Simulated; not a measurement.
# How long does r²SCAN take for Si2H2O2Cl?

Si2H2O2Cl (SMILES O=[Si]O[SiH2]Cl) has 7 atoms, and is taken here as neutral and with spin multiplicity 2. A run at the r²SCAN-D4/def2-SVP level (92 basis functions) took 3.9 s, on 2 threads of an Arm Neoverse V2. Every run below took under ten seconds.

Neighbour distances: Si–Cl 2.00 Å, Si–O 1.51 to 1.64 Å, Si–H 1.45 Å. Single points, computed with an electronic-structure code. Settings: unrestricted. Each one ran with 2 threads of an Arm Neoverse V2.
- r²SCAN-D4 (def2-SVP, 92 functions; no search from other starts): 3.9 s; energy −1190.32681 hartree
- HF (STO-3G, 39 functions): 0.78 s; energy −1174.65480 hartree

No ratio is drawn from the two times, since the runs differ in settings.

The r²SCAN-D4/def2-SVP run was launched with `dft run input.yaml --threads 2 --pin off --max-ram 4350MiB --events-out events.jsonl --progress --plain --runs-dir runs`.

Times are wall-clock times, each measured once on a host shared with other jobs, which makes it rough. The program was a development build of December 2026, and later builds may differ in speed. Unless noted, its times include a search for a lower state from other starts. Results belong to these settings; their convergence is not shown here.
